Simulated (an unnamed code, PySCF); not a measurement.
C4H3F3: results and run times by method

C4H3F3 (SMILES C=C(F)C(F)=CF) has 10 atoms, and is taken here as neutral and with spin multiplicity 1. A run at the CCSD(T)/def2-TZVPP level (259 basis functions) took 5.9 min in the unnamed code, on 4 threads of an Arm Neoverse V1.

Neighbour distances: C–F 1.33 to 1.34 Å, C–C 1.32 to 1.45 Å, C–H 1.08 Å. Single points, computed with the unnamed code. Hardware for each run: 4 threads of an Arm Neoverse V1.

Method      Basis                       Energy (hartree)  Correlation energy (hartree)  HOMO–LUMO gap (eV)  Dipole (D)  Wall time  Notes
LDA         def2-TZVPP (259 functions)  −450.58291        –                             3.93                –           1.4 s
BLYP-D4     def2-TZVPP (259 functions)  −453.82817        –                             3.95                –           2.4 s
B97M-V      def2-TZVPP (259 functions)  −453.78802        –                             4.41                –           10 s
r²SCAN-D4   def2-TZVPP (259 functions)  −453.67881        –                             4.30                1.01        5.5 s      also forces
HSE06-D4    def2-TZVPP (259 functions)  −453.40350        –                             5.21                –           3.5 s
PBE0-D4     def2-TZVPP (259 functions)  −453.42403        –                             5.98                –           3.0 s
r²SCANh-D4  def2-TZVPP (259 functions)  −453.65305        –                             5.05                –           6.0 s
PBE-QIDH    def2-TZVPP (259 functions)  −453.34955        –                             –                   –           7.5 s      7 frozen orbitals
MP2         def2-QZVPP (489 functions)  −453.15360        −1.47447                      –                   –           29 s       7 frozen orbitals
RPA@PBE     def2-TZVPP (259 functions)  −453.67242        −2.09608                      –                   –           7.0 s      7 frozen orbitals
CCSD(T)     def2-TZVPP (259 functions)  −453.09820        −1.43875                      –                   –           5.9 min    7 frozen orbitals

On like hardware and at like settings, PBE-QIDH/def2-TZVPP took about 5.6 times as long as LDA/def2-TZVPP, RPA@PBE/def2-TZVPP about 5.2 times and CCSD(T)/def2-TZVPP about 260 times. No ratio to LDA/def2-TZVPP is drawn for r²SCAN-D4/def2-TZVPP or MP2/def2-QZVPP, since the runs differ in settings.

Neighbour distances: C–F 1.33 to 1.34 Å, C–C 1.32 to 1.45 Å, C–H 1.08 Å. Single points, computed with PySCF 2.14.0. Each one ran with 1 thread of an Intel Xeon at 2.7 GHz.

Method   Basis                      Energy (hartree)  Correlation energy (hartree)  HOMO–LUMO gap (eV)  Dipole (D)  Notes
PBE      def2-SVPD (173 functions)  −452.91223        –                             3.97                1.08        also forces
r²SCAN   6-31+G* (132 functions)    −453.48824        –                             4.30                1.18        also forces
HF       def2-SVP (113 functions)   −451.10801        –                             12.26               1.58        also forces
PBE0     def2-SVP (113 functions)   −452.88240        –                             6.01                1.11        also forces
CCSD(T)  STO-3G (38 functions)      −445.73731        −0.35191                      –                   –           7 frozen orbitals

The CCSD(T)/def2-TZVPP run was launched with:
    dft run in.yaml --threads 4 --pin off --events-out ev --progress --plain --max-ram 10444MiB

Times are wall-clock times, each measured once on a host shared with other jobs, which makes it rough. The unnamed code was a development build of December 2026, and later builds may differ in speed. Unless noted, its times include a search for a lower state from other starts. Results belong to these settings; their convergence is not shown here.
